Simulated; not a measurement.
TiAl47N48: results and run times by method

The system is a supercell of composition TiAl47N48 with a charge of −1 per cell. A run at the HSE06 level (96 atoms, 1×1×1 shifted k mesh) finished in 16 s, on one NVIDIA GB200 GPU and 8 threads of an Arm Neoverse V2.

Cell: 96 atoms, edges of 9.341, 10.787 and 9.967 Å, angles of 90°, 10.46 Å³ per atom. Single point with forces, populations and analysis of states, computed with an electronic-structure code. Settings: plane waves to 420 eV with PAW; a 1×1×1 shifted k mesh; no spin polarisation; symmetry off. HSE06 took 16 s on one NVIDIA GB200 GPU and 8 threads of an Arm Neoverse V2. Result: gap 1.44 eV, largest force 0.696 eV/Å.

The forces show that the atoms are well away from equilibrium.

Starting cell: 96 atoms, edges of 9.341, 10.787 and 9.967 Å, angles of 90°, 10.46 Å³ per atom. Its atoms' positions may differ from those above. Relaxation of the atoms, run with an electronic-structure code. Further output: populations. Settings: plane waves to 420 eV with PAW; a 1×1×1 shifted k mesh; spin-polarised; symmetry off. PBEsol took 8.7 s on one NVIDIA GB200 GPU and 8 threads of an Arm Neoverse V2. Result: gap 0.58 eV, net moment 2.00 μB.

The HSE06 run was launched with:
    dft run in.yaml --threads 8 --pin off --max-ram 118750MiB --runs-dir r --events-out ev --progress --plain --backend cuda --devices 0, --max-vram 170GiB

Times are wall-clock times, each measured once on a host shared with other jobs, which makes it rough. Other jobs may have used the GPU too. The times of the program are those of a development build of December 2026. With spin, its times can include a search for a lower state. Gaps lie between the cell's highest filled and lowest empty level on the k mesh. The results hold for the settings shown, and need not be converged.
